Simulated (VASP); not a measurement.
# MnSe: results and run times by method

The system is a crystal of composition MnSe. A run at the r²SCAN level (4 atoms, 4×4×4 k mesh) needed 5.7 min in VASP, with 1 MPI rank on an AMD EPYC (Zen 5). Every run below took under ten minutes.

Cell: 4 atoms, space group P4_2/mmc, edges of 4.515, 4.515 and 5.621 Å, angles of 90°, 28.64 Å³ per atom. Single points with forces, stress and populations, run with VASP 6.6.1. Settings: a 4×4×4 k mesh; spin-polarised.
- PBE+U (plane waves to 500 eV with PAW (Mn_pv, Se); U = 2 eV on Mn; also fields on a grid): 86 s with 1 MPI rank on an Intel Xeon; no gap, pressure 0.2 GPa, net moment 9.03 μB
- r²SCAN (plane waves to 550 eV with PAW (Mn_pv, Se)): 5.7 min with 1 MPI rank on an AMD EPYC (Zen 5); no gap, pressure −1.0 GPa, net moment 0.00 μB

No cost ratio is given, since the runs differ in hardware and settings. The time of r²SCAN includes a first step with PBE, which took 87 s.

Each step of the r²SCAN run was launched with `mpirun -np 1 vasp_std > vasp.out`.

Times are wall-clock times, each measured once on a host shared with other jobs, which makes it rough. The results hold for the settings shown, and need not be converged.
